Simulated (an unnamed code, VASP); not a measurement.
# What r²SCAN cost for BaMg2Sb2

The system is a crystal of composition BaMg2Sb2. A relaxation of cell and atoms at the r²SCAN+rVV10 level (10 atoms, 4×4×4 k mesh) finished in 3.3 min in the unnamed code, on 4 threads of an AMD EPYC 7571.

Starting cell: 10 atoms, space group I4/mcm, edges of 7.387 Å, angles of 103.4°, 103.4° and 122.5°, 29.80 Å³ per atom. Relaxation of cell and atoms, run with the unnamed code. Further output: fields on a grid. Settings: plane waves to 500 eV with PAW; a 4×4×4 k mesh; no spin polarisation. r²SCAN+rVV10 took 3.3 min on 4 threads of an AMD EPYC 7571. Result: relaxed volume 31.03 Å³/atom, gap 0.05 eV.

The cell is the same as at the start above. Single point with forces and stress, computed with VASP 6.6.1. Settings: plane waves to 600 eV with PAW (Ba_sv, Mg, Sb); a 4×4×4 k mesh; no spin polarisation; PBEsol. Result: no gap, pressure 0.3 GPa.

The r²SCAN+rVV10 run was launched with `dft run input.yaml --threads 4 --pin off --max-ram 4608MiB --backend cpu --events-out ev --progress --plain --runs-dir out`.

Each time is the wall time of a single run on a host shared with other jobs, which makes it rough. The unnamed code was a development build of December 2026, and later builds may differ in speed. Gaps are read on the k mesh, which can miss the band edges. The results hold for the settings shown, and need not be converged.
